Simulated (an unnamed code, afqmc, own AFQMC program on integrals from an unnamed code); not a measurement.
# CH2NO: results and run times by method

CH2NO has 5 atoms, and is taken here as neutral and with spin multiplicity 2. A run at the AFQMC/HF/cc-pVTZ level (118 basis functions) finished in afqmc, on one NVIDIA H100 GPU and 2 threads of an AMD EPYC 7R13 (Zen 3), building on an earlier run.

Neighbour distances: C–N 1.16 Å, O–H 0.96 Å, C–H 1.09 Å. No bond of normal length joins HO and CHN, which come within 1.28 Å. The geometry need not be a minimum. Single points, computed with the unnamed code.

| Method | Basis | Energy (hartree) | Correlation energy (hartree) | Dipole (D) | Wall time | Hardware | Notes |
| --- | --- | --- | --- | --- | --- | --- | --- |
| PBE | cc-pVDZ (52 functions) | −168.95696 | – | – | 2.8 s | 1 thread, AMD EPYC 7R13 (Zen 3) | unrestricted |
| r²SCAN | cc-pVDZ (52 functions) | −169.05934 | – | 3.38 | 4.3 s | 1 thread, AMD EPYC 7R13 (Zen 3) | unrestricted; also forces |
| HF | cc-pVDZ (52 functions) | −168.23850 | – | – | 1.1 s | 1 thread, AMD EPYC 7R13 (Zen 3) | unrestricted |
| B3LYP | cc-pVDZ (52 functions) | −169.14848 | – | – | 1.6 s | 1 thread, AMD EPYC 7R13 (Zen 3) | unrestricted |
| CAM-B3LYP | cc-pVDZ (52 functions) | −169.07248 | – | – | 2.0 s | 1 thread, AMD EPYC 7R13 (Zen 3) | unrestricted |
| ωB97M-V | cc-pVDZ (52 functions) | −169.08835 | – | 3.85 | 6.0 s | 1 thread, AMD EPYC 7R13 (Zen 3) | unrestricted; also forces |
| B2PLYP | cc-pVDZ (52 functions) | −168.99436 | – | – | 2.5 s | 1 thread, AMD EPYC 7R13 (Zen 3) | 3 frozen orbitals; unrestricted |
| RPA@PBE | cc-pVDZ (52 functions) | −168.91410 | −0.72560 | – | 4.7 s | 1 thread, AMD EPYC 7R13 (Zen 3) | 3 frozen orbitals; unrestricted |
| SC-NEVPT2(3,3) | cc-pVDZ (52 functions) | −168.68443 | – | – | 2.9 s | 1 thread, AMD EPYC 7R13 (Zen 3) | frozen core; restricted open-shell |
| CCSD(T) | def2-TZVPP (121 functions) | −168.89628 | −0.60126 | – | 14 s | 1 × NVIDIA H100 + 1 thread, AMD EPYC 7R13 (Zen 3) | 3 frozen orbitals; unrestricted |
| CCSD(T) | def2-QZVPP (231 functions) | −168.94119 | −0.63901 | – | 27 s | 1 × NVIDIA H100 + 1 thread, AMD EPYC 7R13 (Zen 3) | 3 frozen orbitals; unrestricted |
| CCSDT(Q) | cc-pVDZ (52 functions) | −168.72710 | −0.48860 | – | 32 s | 1 × NVIDIA H100 + 2 threads, AMD EPYC 7R13 (Zen 3) | 3 frozen orbitals; unrestricted |

No ratio to PBE/cc-pVDZ is drawn for the higher levels, because of different hardware or settings or searches for a lower state.

The geometry is the same as above. Single point, computed with afqmc (an in-house AFQMC program). Settings: cc-pVTZ (118 functions); unrestricted; 17 correlated electrons; integrals made beforehand; AFQMC/HF (phaseless, with the HF trial state; statistical error 1.19 millihartree) on one NVIDIA H100 GPU and 2 threads of an AMD EPYC 7R13 (Zen 3). Result: energy −168.89113 hartree.

The AFQMC/HF/cc-pVTZ run was launched with `afqmc ham --method phaseless --trial hf --walkers 1000 --populations 20 --least-time 40 --time-step 0.005 --steps-per-block 20 --equilibration-blocks 112 --max-blocks 4000 --target-error 0.0012000000000000001 --factor-cut 1e-05 --start spin_pure --seed 7571 --taylor-order 6`.

Times are wall-clock times, each measured once on a host shared with other jobs, which makes it rough. Other jobs may have used the GPU too. The times of the unnamed code are those of a development build of December 2026. Unless noted, its times include a search for a lower state from other starts. Results belong to these settings; their convergence is not shown here.
